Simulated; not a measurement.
# B12N12 at 3 levels of theory: results, times and hardware

The system is a slab of composition B12N12. A run at the HSE06 level (24 atoms, 6×4×1 k mesh) needed 69 s, on 8 threads of an Intel Xeon Platinum 8259CL (Cascade Lake). Every run below took under five minutes.

Cell: 24 atoms, edges of 4.223, 4.424 and 20.385 Å, angles of 90°. Single points with fields on a grid, run with an electronic-structure code. Settings: plane waves to 420 eV with PAW (an earlier set); no spin polarisation. Each one ran with 8 threads of an Intel Xeon Platinum 8259CL (Cascade Lake).
- PBE (10×10×1 mesh; also forces): 20 s; gap 3.97 eV, largest force 0.006 eV/Å
- HSE06 (6×4×1 mesh): 69 s; gap 5.39 eV

No cost ratio is given, since the runs differ in settings.

Another structure of this composition, at the start: 24 atoms, edges of 4.203, 4.402 and 20.354 Å, angles of 90°. Relaxation of the atoms, run with an electronic-structure code. Settings: plane waves to 500 eV with PAW (an earlier set); a 5×5×1 k mesh; no spin polarisation. r²SCAN+rVV10 took 99 s on 4 threads of an Intel Xeon 6975P-C (Granite Rapids). Result: gap 4.64 eV.

The HSE06 run was launched with `dft run input.yaml --threads 8 --pin off --max-ram 22528MiB --backend cpu --events-out ev --progress --plain --runs-dir out`.

Each time is the wall time of a single run on a shared host, where other jobs can slow it. The program was a development build of December 2026, and later builds may differ in speed. Gaps lie between the cell's highest filled and lowest empty level on the k mesh. Results belong to these settings; their convergence is not shown here.
